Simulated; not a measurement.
# What r²SCAN50 and B3LYP cost for Li3S

Li3S has 4 atoms, and is taken here with a charge of +1 and with spin multiplicity 3, which need not be its ground state. A geometry optimisation at the B3LYP-D4/def2-TZVP level (79 basis functions) took 24 s, on 2 threads of an Arm Neoverse V1. Every run below took under a minute.

Neighbour distances at the start: Li–S 2.16 Å. Geometry optimisation, computed with an electronic-structure code. Settings: def2-TZVP (79 functions); unrestricted; no search from other starts. B3LYP-D4 took 24 s on 2 threads of an Arm Neoverse V1. Result: energy −420.62819 hartree.

The geometry is the same as at the start above. Single point with forces, computed with an electronic-structure code. Settings: def2-TZVP (79 functions); unrestricted. r²SCAN50 took 9.0 s on 2 threads of an Arm Neoverse V1. Result: energy −420.51774 hartree.

The B3LYP-D4 run was launched with `dft run in.yaml --threads 2 --pin off --events-out ev --progress --plain --max-ram 4352MiB`.

Times are wall-clock times, each measured once on a host shared with other jobs, which makes it rough. The times of the program are those of a development build of December 2026. Unless noted, its times include a search for a lower state from other starts. Results belong to these settings; their convergence is not shown here.
